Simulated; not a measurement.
# Timings for C5H6BPS: r²SCAN, CCSD(T) and more

C5H6BPS (SMILES Bc1cccc(S)p1) has 14 atoms, and is taken here as neutral and with spin multiplicity 1. A run at the CCSD(T)/def2-SVP level (150 basis functions) finished in 82 s, on 2 threads of an Intel Xeon at 2.5 GHz (Skylake/Cascade Lake). Every run below took under five minutes.

Neighbour distances include: C–S 1.76 Å, C–P 1.75 to 1.76 Å, C–C 1.39 to 1.40 Å, B–C 1.54 Å. Single points, computed with an electronic-structure code. Hardware for each run: 2 threads of an Intel Xeon at 2.5 GHz (Skylake/Cascade Lake).
- MP2 (def2-TZVPP, 354 functions; 16 frozen orbitals): 56 s; energy −957.06035 hartree, correlation energy −1.20814 hartree
- CCSD(T) (def2-SVP, 150 functions; 16 frozen orbitals): 82 s; energy −956.44273 hartree, correlation energy −1.08332 hartree

No ratio is drawn from the two times, since the runs differ in settings.

Another geometry was used too. Neighbour distances include: C–S 1.77 Å, C–P 1.75 to 1.76 Å, C–C 1.38 to 1.40 Å, B–C 1.54 Å. Single point, run with an electronic-structure code. Settings: def2-SVP (150 functions); no search from other starts. r²SCAN-D4 took 6.3 s on 2 threads of an Intel Xeon at 2.5 GHz (Skylake/Cascade Lake). Result: energy −957.93371 hartree, HOMO–LUMO gap 2.59 eV.

The CCSD(T)/def2-SVP run was launched with `dft run input.yaml --threads 2 --pin off --max-ram 5220MiB --events-out events.jsonl --progress --plain --runs-dir runs`.

Times are wall-clock times, each measured once on a host shared with other jobs, which makes it rough. The program was a development build of December 2026, and later builds may differ in speed. Unless noted, its times include a search for a lower state from other starts. Results belong to these settings; their convergence is not shown here.
